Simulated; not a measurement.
How long does r²SCAN take for FeGa2N2?

The system is a crystal of composition FeGa2N2. A run at the r²SCAN level (5 atoms, 12×12×6 k mesh) finished in 54 s, on 1 thread of an Intel Xeon at 2.5 GHz (Skylake/Cascade Lake). Every run below took under five minutes.

Cell: 5 atoms, space group P6/mmm, edges of 4.417, 4.417 and 4.787 Å, angles of 90°, 90° and 120°, 16.17 Å³ per atom. Single points with forces and stress, run with an electronic-structure code. Settings: a 12×12×6 k mesh; no spin polarisation. Hardware for each run: 1 thread of an Intel Xeon at 2.5 GHz (Skylake/Cascade Lake).

Method  Basis        Gap (eV)  Pressure (GPa)  Largest force (eV/Å)  Wall time  Notes
PBE     PAW, 420 eV  none      0.0             0.002                 3.8 min    also bands on a path, DOS, Bader charges, populations and fields on a grid
r²SCAN  PAW, 500 eV  none      −3.6            0.899                 54 s

No cost ratio is given, since the runs differ in settings.

The r²SCAN run was launched with:
    dft run input.yaml --threads 1 --pin off --max-ram 2560MiB --backend cpu --events-out ev --progress --plain --runs-dir out

Times are wall-clock times, each measured once on a host shared with other jobs, which makes it rough. The program was a development build of December 2026, and later builds may differ in speed. The results hold for the settings shown, and need not be converged.
